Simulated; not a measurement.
Timings for Si8O16F: PBE, HSE06 and more

The system is a supercell of composition Si8O16F with a charge of −1 per cell. A run at the HSE06 level (25 atoms, 1×1×1 shifted k mesh) took 4.7 s, on 8 threads of an Intel Xeon 6975P-C (Granite Rapids). Every run below took under ten seconds.

Cell: 25 atoms, edges of 8.726, 8.726 and 7.186 Å, angles of 65.7°, 65.7° and 48.6°, 14.65 Å³ per atom. Single points with forces, run with an electronic-structure code. Settings: no spin polarisation. Each run used 8 threads of an Intel Xeon 6975P-C (Granite Rapids).

Method  Basis                         k mesh         Gap (eV)  Largest force (eV/Å)  Wall time
LDA     PAW (an earlier set), 420 eV  1×1×1 shifted  5.36      0.558                 0.72 s
PBE     PAW (an earlier set), 420 eV  2×2×2 shifted  5.57      0.023                 1.5 s
r²SCAN  PAW (an earlier set), 500 eV  1×1×1 shifted  6.16      0.398                 1.4 s
HSE06   PAW (an earlier set), 420 eV  1×1×1 shifted  7.37      0.524                 4.7 s

No ratio to PBE is drawn for r²SCAN or HSE06, since the runs differ in settings. The gap is 2.01 eV wider with HSE06 than with LDA.

The HSE06 run was launched with:
    dft run input.yaml --threads 8 --pin off --max-ram 18841MiB --backend cpu --events-out ev --progress --plain --runs-dir out

Times are wall-clock times, each measured once on a shared host, where other jobs can slow it. The program was a development build of December 2026, and later builds may differ in speed. Gaps lie between the cell's highest filled and lowest empty level on the k mesh. The 1×1×1 mesh is coarse, and a denser one would cost more. The results hold for the settings shown, and need not be converged.
